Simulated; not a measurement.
# What HF and r²SCAN cost for BSnPH4

BSnPH4 (SMILES [BH2][Sn][PH2]) has 7 atoms, and is taken here as neutral and with spin multiplicity 3, which need not be its ground state. A run at the r²SCAN-D4/def2-SVP level (78 basis functions) finished in 5.4 s, on 1 thread of an Arm Neoverse V2. Every run below took under ten seconds.

Neighbour distances: Sn–P 2.53 Å, B–Sn 2.21 Å, P–H 1.39 Å, B–H 1.17 Å. Single points, run with an electronic-structure code. Settings: unrestricted. Each run used 1 thread of an Arm Neoverse V2.
- r²SCAN-D4 (def2-SVP, 78 functions; no search from other starts; core potential): 5.4 s; energy −582.73946 hartree
- HF (STO-3G, 45 functions): 1.8 s; energy −6326.85235 hartree

No ratio is drawn from the two times, since the runs differ in settings.

The r²SCAN-D4/def2-SVP run was launched with `dft run input.yaml --threads 1 --pin off --max-ram 2610MiB --events-out events.jsonl --progress --plain --runs-dir runs`.

Each time is the wall time of a single run on a shared host, where other jobs can slow it. The program was a development build of December 2026, and later builds may differ in speed. Unless noted, its times include a search for a lower state from other starts. Results belong to these settings; their convergence is not shown here.
